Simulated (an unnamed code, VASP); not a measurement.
# Pd12 at 2 levels of theory: results, times and hardware

The system is a slab of composition Pd12. A run at the r²SCAN level (12 atoms, 9×9×1 k mesh) took 7.1 s in the unnamed code, on one NVIDIA H100 GPU and 2 threads of an AMD EPYC 7R13 (Zen 3).

Cell: 12 atoms, edges of 5.514, 5.514 and 24.535 Å, angles of 90°, 90° and 120°. Single point with forces, computed with the unnamed code. Settings: plane waves to 500 eV with PAW (an earlier set); a 9×9×1 k mesh; no spin polarisation. r²SCAN took 7.1 s on one NVIDIA H100 GPU and 2 threads of an AMD EPYC 7R13 (Zen 3). Result: no gap, largest force 0.106 eV/Å.

Another structure of this composition, at the start: 12 atoms, edges of 4.917, 4.917 and 23.537 Å, angles of 90°, 90° and 120°. Relaxation of the atoms, computed with VASP 6.6.1. Settings: plane waves to 450 eV with PAW (Pd); a 9×9×1 k mesh; no spin polarisation; PBEsol-D3(BJ) with 1 MPI rank on an Intel Xeon. Result: no gap.

Times are wall-clock times, each measured once on a shared host, where other jobs can slow it. Other jobs may have used the GPU too. The times of the unnamed code are those of a development build of December 2026. Results belong to these settings; their convergence is not shown here.
